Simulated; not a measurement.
# What PBEsol and HSE06 cost for Si127C128

The system is a supercell of composition Si127C128 with a charge of −2 per cell. A run at the HSE06 level (255 atoms, 1×1×1 shifted k mesh) needed 9.0 min, on one NVIDIA GB300 GPU and 8 threads of an Arm Neoverse V2. Every run below took under ten minutes.

Cell: 255 atoms, edges of 12.312, 10.663 and 20.152 Å, angles of 90°, 10.37 Å³ per atom. Single point with forces, populations and analysis of states, run with an electronic-structure code. Settings: plane waves to 420 eV with PAW; a 1×1×1 shifted k mesh; spin-polarised; symmetry off. HSE06 took 9.0 min on one NVIDIA GB300 GPU and 8 threads of an Arm Neoverse V2. Result: largest force 0.449 eV/Å.

At one k point in this cell, the results of HSE06 may be off.

Starting cell: 255 atoms, edges of 12.312, 10.663 and 20.152 Å, angles of 90°, 10.37 Å³ per atom. Its atoms' positions may differ from those above. Relaxation of the atoms, run with an electronic-structure code. Further output: populations. Settings: plane waves to 420 eV with PAW; a 1×1×1 shifted k mesh; spin-polarised; symmetry off. PBEsol took 47 s on one NVIDIA GB300 GPU and 8 threads of an Arm Neoverse V2. Result: gap 0.09 eV, net moment 2.00 μB.

The HSE06 run was launched with `dft run in.yaml --threads 8 --pin off --max-ram 118750MiB --runs-dir r --events-out ev --progress --plain --backend cuda --devices 0,`.

Each time is the wall time of a single run on a host shared with other jobs, which makes it rough. Other jobs may have used the GPU too. The program was a development build of December 2026, and later builds may differ in speed. With spin, its times can include a search for a lower state. Gaps lie between the cell's highest filled and lowest empty level on the k mesh. The results hold for the settings shown, and need not be converged.
